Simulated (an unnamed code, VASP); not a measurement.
The cost of calculations on Zn10Ga6As6Se10

The system is an interface cell of composition Zn10Ga6As6Se10. A run at the HSE06 level (32 atoms, 4×3×1 k mesh) took 67 s in the unnamed code, on one NVIDIA H100 GPU and 4 threads of an AMD EPYC 7R13 (Zen 3).

Cell: 32 atoms, edges of 3.983, 5.633 and 31.971 Å, angles of 90°. Single point with forces, populations, fields on a grid and analysis of states, run with the unnamed code. Settings: plane waves to 420 eV with PAW; a 4×3×1 k mesh; no spin polarisation. HSE06 took 67 s on one NVIDIA H100 GPU and 4 threads of an AMD EPYC 7R13 (Zen 3). Result: gap 1.55 eV, largest force 0.160 eV/Å.

The cell is the same as above. Single point with forces and stress, run with VASP 6.6.1. Settings: plane waves to 400 eV with PAW (As, Ga_d, Se, Zn); a 6×4×1 k mesh; no spin polarisation; PBEsol. Result: gap 0.53 eV, largest force 0.019 eV/Å.

The HSE06 run was launched with:
    dft run in.yaml --threads 4 --pin off --max-ram 42750MiB --runs-dir r --events-out ev --progress --plain --backend cuda --devices 0, --max-vram 37GiB

Each time is the wall time of a single run on a host shared with other jobs, which makes it rough. Other jobs may have used the GPU too. The times of the unnamed code are those of a development build of December 2026. Gaps lie between the cell's highest filled and lowest empty level on the k mesh. The results hold for the settings shown, and need not be converged.
